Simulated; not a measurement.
What PBE and r²SCAN cost for Rh16H

The system is a supercell of composition Rh16H. A run at the r²SCAN level (17 atoms, 3×3×3 k mesh) took 5.4 s, on 8 threads of an AMD EPYC 9R45 (Zen 5).

Cell: 17 atoms, edges of 6.633 Å, angles of 109.5°, 13.22 Å³ per atom. Single points with forces, computed with an electronic-structure code. Settings: no spin polarisation. Each run used 8 threads of an AMD EPYC 9R45 (Zen 5).

Method  Basis                         k mesh  Gap (eV)  Largest force (eV/Å)  Wall time
PBE     PAW (an earlier set), 420 eV  6×6×6   none      0.035                 16 s
r²SCAN  PAW (an earlier set), 500 eV  3×3×3   none      0.026                 5.4 s

No cost ratio is given, since the runs differ in settings.

The r²SCAN run was launched with:
    dft run input.yaml --threads 8 --pin off --max-ram 18841MiB --backend cpu --events-out ev --progress --plain --runs-dir out

Each time is the wall time of a single run on a host shared with other jobs, which makes it rough. The program was a development build of December 2026, and later builds may differ in speed. Results belong to these settings; their convergence is not shown here.
